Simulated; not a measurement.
How long does CCSD(T) take for C6H8OSi?

C6H8OSi (SMILES C=Cc1ccc([SiH3])o1) has 16 atoms, and is taken here as neutral and with spin multiplicity 1. A run at the CCSD(T)/def2-SVP level (156 basis functions) needed 24 s, on 2 threads of an Intel Xeon 6975P-C (Granite Rapids). Every run below took under a minute.

Neighbour distances include: Si–C 1.87 Å, C–O 1.36 to 1.37 Å, C–C 1.34 to 1.45 Å, Si–H 1.49 Å. Single points, computed with an electronic-structure code. Each run used 2 threads of an Intel Xeon 6975P-C (Granite Rapids).

Method   Basis                       Energy (hartree)  Correlation energy (hartree)  Wall time  Notes
MP2      def2-TZVPP (371 functions)  −597.04761        −1.30693                      14 s       12 frozen orbitals
CCSD(T)  def2-SVP (156 functions)    −596.46704        −1.17250                      24 s       12 frozen orbitals

No cost ratio is given, since the runs differ in settings.

Another geometry was used too. Neighbour distances include: Si–C 1.87 Å, C–O 1.35 Å, C–C 1.33 to 1.44 Å, Si–H 1.46 Å. Single point, computed with an electronic-structure code. Settings: def2-SVP (156 functions); no search from other starts. r²SCAN-D4 took 2.1 s on 2 threads of an Intel Xeon 6975P-C (Granite Rapids). Result: energy −597.60285 hartree, HOMO–LUMO gap 3.57 eV.

The CCSD(T)/def2-SVP run was launched with:
    dft run input.yaml --threads 2 --pin off --max-ram 5220MiB --events-out events.jsonl --progress --plain --runs-dir runs

Times are wall-clock times, each measured once on a shared host, where other jobs can slow it. The program was a development build of December 2026, and later builds may differ in speed. Unless noted, its times include a search for a lower state from other starts. The results hold for the settings shown, and need not be converged.
